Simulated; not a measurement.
# The cost of calculations on YPt2In

The system is a crystal of composition YPt2In. A relaxation of cell and atoms at the r²SCAN level (8 atoms, 9×9×4 k mesh) took 3.4 min, on 1 thread of an Arm Neoverse V1. Every run below took under five minutes.

Starting cell: 8 atoms, space group P6_3/mmc, edges of 4.553, 4.553 and 9.017 Å, angles of 90°, 90° and 120°, 20.24 Å³ per atom. Relaxations of cell and atoms, computed with an electronic-structure code. Settings: a 9×9×4 k mesh; no spin polarisation. Each one ran with 1 thread of an Arm Neoverse V1.

| Method | Basis | Relaxed volume (Å³/atom) | Gap (eV) | Wall time |
| --- | --- | --- | --- | --- |
| PBE | PAW, 420 eV | 20.62 | none | 2.2 min |
| r²SCAN | PAW, 500 eV | 20.20 | none | 3.4 min |

No cost ratio is given, since the runs differ in settings.

The r²SCAN run was launched with `dft run input.yaml --threads 1 --pin off --max-ram 2560MiB --backend cpu --events-out ev --progress --plain --runs-dir out`.

Each time is the wall time of a single run on a shared host, where other jobs can slow it. The times of the program are those of a development build of December 2026. The results hold for the settings shown, and need not be converged.
